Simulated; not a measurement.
# What PBEsol and HSE06 cost for BaSi23O48

The system is a supercell of composition BaSi23O48. A run at the HSE06 level (72 atoms, 1×1×1 shifted k mesh) finished in 17 s, on one NVIDIA GB200 GPU and 8 threads of an Arm Neoverse V2. Every run below took under a minute.

Cell: 72 atoms, edges of 9.902, 9.902 and 10.886 Å, angles of 90°, 90° and 120°, 12.84 Å³ per atom. Single point with forces, populations and analysis of states, computed with an electronic-structure code. Settings: plane waves to 420 eV with PAW; a 1×1×1 shifted k mesh; no spin polarisation; symmetry off. HSE06 took 17 s on one NVIDIA GB200 GPU and 8 threads of an Arm Neoverse V2. Result: gap 0.47 eV, largest force 0.504 eV/Å.

At one k point in this cell, the results of HSE06 may be off. The forces show that the atoms are well away from equilibrium.

Starting cell: 72 atoms, edges of 9.902, 9.902 and 10.886 Å, angles of 90°, 90° and 120°, 12.84 Å³ per atom. Its atoms' positions may differ from those above. Relaxation of the atoms, run with an electronic-structure code. Further output: populations. Settings: plane waves to 420 eV with PAW; a 1×1×1 shifted k mesh; no spin polarisation; symmetry off. PBEsol took 19 s on one NVIDIA GB200 GPU and 8 threads of an Arm Neoverse V2. Result: gap 0.04 eV.

The HSE06 run was launched with `dft run in.yaml --threads 8 --pin off --max-ram 118750MiB --runs-dir r --events-out ev --progress --plain --backend cuda --devices 0, --max-vram 170GiB`.

Each time is the wall time of a single run on a host shared with other jobs, which makes it rough. Other jobs may have used the GPU too. The program was a development build of December 2026, and later builds may differ in speed. Gaps lie between the cell's highest filled and lowest empty level on the k mesh. The 1×1×1 mesh is coarse, and a denser one would cost more. Results belong to these settings; their convergence is not shown here.
